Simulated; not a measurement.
Timings for Mg15SiO16: PBE, HSE06 and more

The system is a supercell of composition Mg15SiO16 with a charge of +1 per cell. A run at the HSE06 level (32 atoms, 1×1×1 shifted k mesh) needed 42 s, on 8 threads of an Arm Neoverse V2, building on an earlier run. Every run below took under a minute.

Cell: 32 atoms, edges of 7.369 Å, angles of 109.5°, 9.63 Å³ per atom. Single points with forces, computed with an electronic-structure code. Settings: a 1×1×1 shifted k mesh; spin-polarised; total moment held. Hardware for each run: 8 threads of an Arm Neoverse V2.

Method  Basis                         Gap (eV)  Largest force (eV/Å)  Net moment (μB)  Wall time  Notes
PBE     PAW (an earlier set), 550 eV  1.03      0.002                 1.00             6.2 s
r²SCAN  PAW (an earlier set), 500 eV  1.89      0.545                 1.00             10 s
HSE06   PAW (an earlier set), 420 eV  2.41      0.632                 1.00             42 s       started from an earlier run; also populations, field gradients and analysis of states

No ratio to PBE is drawn for r²SCAN or HSE06, since the runs differ in settings.

The HSE06 run was launched with:
    dft run input.yaml --threads 8 --pin off --max-ram 19783MiB --backend cpu --events-out ev --progress --plain --runs-dir out

Each time is the wall time of a single run on a host shared with other jobs, which makes it rough. The times of the program are those of a development build of December 2026. With spin, its times can include a search for a lower state. Gaps lie between the cell's highest filled and lowest empty level on the k mesh. The 1×1×1 mesh is coarse, and a denser one would cost more. Results belong to these settings; their convergence is not shown here.
